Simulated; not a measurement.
# What HF and r²SCAN cost for C2H6ClMoNO

C2H6ClMoNO has 12 atoms, and is taken here as neutral and with spin multiplicity 1. A run at the r²SCAN-D4/def2-SVP level (135 basis functions) took 4.5 s, on 2 threads of an Arm Neoverse V2.

Neighbour distances include: Mo–Cl 2.26 Å, Mo–O 2.39 Å, Mo–N 1.94 Å, Mo–C 2.02 Å. Single points, computed with an electronic-structure code. Each one ran with 2 threads of an Arm Neoverse V2.

| Method | Basis | Energy (hartree) | HOMO–LUMO gap (eV) | Wall time | Notes |
| --- | --- | --- | --- | --- | --- |
| r²SCAN-D4 | def2-SVP (135 functions) | −737.75488 | 1.47 | 4.5 s | no search from other starts; core potential |
| HF | STO-3G (62 functions) | −4596.40508 | – | 1.3 s |  |

No cost ratio is given, since the runs differ in settings.

The r²SCAN-D4/def2-SVP run was launched with `dft run input.yaml --threads 2 --pin off --max-ram 6090MiB --events-out events.jsonl --progress --plain --runs-dir runs`.

Times are wall-clock times, each measured once on a host shared with other jobs, which makes it rough. The program was a development build of December 2026, and later builds may differ in speed. Unless noted, its times include a search for a lower state from other starts. Results belong to these settings; their convergence is not shown here.
